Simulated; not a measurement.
V2S5: results and run times by method

The system is a crystal of composition V2S5. A relaxation of cell and atoms at the r²SCAN level (7 atoms, 8×8×6 k mesh) needed 9.1 min, on 2 threads of an Intel Xeon 6975P-C (Granite Rapids).

Starting cell: 7 atoms, space group Cmmm, edges of 4.413, 4.436 and 7.811 Å, angles of 90°, 106.4° and 90°, 20.95 Å³ per atom. Relaxation of cell and atoms, run with an electronic-structure code. Further output: populations and fields on a grid. Settings: plane waves to 500 eV with PAW; an 8×8×6 k mesh; spin-polarised. r²SCAN took 9.1 min on 2 threads of an Intel Xeon 6975P-C (Granite Rapids). Result: relaxed volume 22.06 Å³/atom, no gap, net moment 0.36 μB.

Starting cell: 7 atoms, edges of 4.414, 4.438 and 7.794 Å, angles of 90°, 106.4° and 90°, 20.93 Å³ per atom. Relaxation of cell and atoms, run with an electronic-structure code. Further output: populations. Settings: plane waves to 420 eV with PAW; an 8×8×6 k mesh; spin-polarised. PBEsol took 98 s on 2 threads of an AMD EPYC 9R45 (Zen 5). Result: relaxed volume 21.04 Å³/atom, no gap, net moment 0.80 μB.

The r²SCAN run was launched with:
    dft run input.yaml --threads 2 --pin off --max-ram 5120MiB --backend cpu --events-out ev --progress --plain --runs-dir out

Each time is the wall time of a single run on a host shared with other jobs, which makes it rough. The times of the program are those of a development build of December 2026. With spin, its times can include a search for a lower state. Some runs may not have reached the lowest state. Results belong to these settings; their convergence is not shown here.
